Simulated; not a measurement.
How long does CCSD(T) take for C3H7FSn?

C3H7FSn has 12 atoms, and is taken here as neutral and with spin multiplicity 1. A run at the CCSD(T)/def2-TZVPP level (272 basis functions) finished in 3.5 min, on 4 threads of an Intel Xeon Platinum 8488C (Sapphire Rapids). Every run below took under five minutes.

Neighbour distances include: Sn–C 2.17 to 2.65 Å, C–F 1.38 Å, C–C 1.53 to 1.54 Å, Sn–H 1.71 Å. Single points, run with an electronic-structure code. Settings: core potential. Each run used 4 threads of an Intel Xeon Platinum 8488C (Sapphire Rapids).

Method     Basis                       Energy (hartree)  Correlation energy (hartree)  HOMO–LUMO gap (eV)  Dipole (D)  Wall time  Notes
PBE-D4     def2-TZVPP (272 functions)  −432.45042        –                             4.74                1.62        2.5 s      also forces
r²SCAN-D4  def2-TZVPP (272 functions)  −432.67160        –                             5.25                1.70        4.0 s      also forces
B3LYP-D4   def2-TZVPP (272 functions)  −432.79696        –                             6.23                1.78        5.5 s      also forces
PBE0-D4    def2-TZVPP (272 functions)  −432.47735        –                             6.66                –           3.3 s
ωB97X-V    def2-TZVPP (272 functions)  −432.62128        –                             10.69               –           7.5 s
B2PLYP     def2-TZVPP (272 functions)  −432.32510        –                             –                   –           5.5 s      8 frozen orbitals
MP2        def2-QZVPP (520 functions)  −431.86250        −1.36511                      –                   –           24 s       8 frozen orbitals
CCSD(T)    def2-TZVPP (272 functions)  −431.65235        −1.16638                      –                   –           3.5 min    8 frozen orbitals

At the same numerical settings on the same kind of machine, r²SCAN-D4/def2-TZVPP took about 1.6 times as long as PBE-D4/def2-TZVPP, and B3LYP-D4/def2-TZVPP about 2.2 times. No ratio to PBE-D4/def2-TZVPP is drawn for the other higher levels, since the runs differ in settings.

The CCSD(T)/def2-TZVPP run was launched with:
    dft run in.yaml --threads 4 --pin off --events-out ev --progress --plain --max-ram 10444MiB

Times are wall-clock times, each measured once on a host shared with other jobs, which makes it rough. The times of the program are those of a development build of December 2026. Unless noted, its times include a search for a lower state from other starts. Results belong to these settings; their convergence is not shown here.
